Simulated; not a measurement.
# The cost of calculations on KYb2

The system is a crystal of composition KYb2. A run at the r²SCAN level (3 atoms, 12×12×4 k mesh) took 67 s, on 1 thread of an Arm Neoverse V1.

Cell: 3 atoms, space group P-3m1, edges of 3.892, 3.892 and 10.309 Å, angles of 90°, 90° and 120°, 45.08 Å³ per atom. Single points with forces and stress, run with an electronic-structure code. Settings: a 12×12×4 k mesh; no spin polarisation. Each run used 1 thread of an Arm Neoverse V1.
- PBE (plane waves to 420 eV with PAW; also bands on a path, DOS, Bader charges, populations and fields on a grid): 66 s; no gap, pressure 0.0 GPa, largest force 0.000 eV/Å
- r²SCAN (plane waves to 500 eV with PAW): 67 s; no gap, pressure −0.1 GPa, largest force 0.014 eV/Å

No ratio is drawn from the two times, since the runs differ in settings.

The r²SCAN run was launched with `dft run input.yaml --threads 1 --pin off --max-ram 2560MiB --backend cpu --events-out ev --progress --plain --runs-dir out`.

Times are wall-clock times, each measured once on a shared host, where other jobs can slow it. The program was a development build of December 2026, and later builds may differ in speed. The results hold for the settings shown, and need not be converged.
